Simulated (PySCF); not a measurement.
# The cost of calculations on C4H8NO

C4H8NO (SMILES [CH2]CCC(N)=O) has 14 atoms, and is taken here as neutral and with spin multiplicity 2. A run at the M06-2X/def2-TZVP level (234 basis functions) took 56 s in PySCF, on 1 thread of an Arm Neoverse V2. Every run below took under a minute.

Neighbour distances include: C–O 1.21 Å, C–N 1.36 Å, C–C 1.48 to 1.52 Å, N–H 1.01 Å. Single points, computed with PySCF 2.14.0 (with in-house routines). Settings: unrestricted; density fitting. Each run used 1 thread of an Arm Neoverse V2.

| Method | Basis | Energy (hartree) | Dipole (D) | Wall time |
| --- | --- | --- | --- | --- |
| LC-ωPBE | def2-SVPD (187 functions) | −286.81508 | 3.60 | 24 s |
| M06-2X | def2-TZVP (234 functions) | −287.15395 | 3.52 | 56 s |

No cost ratio is given, since the runs differ in settings.

Each time is the wall time of a single run on a shared host, where other jobs can slow it. Results belong to these settings; their convergence is not shown here.
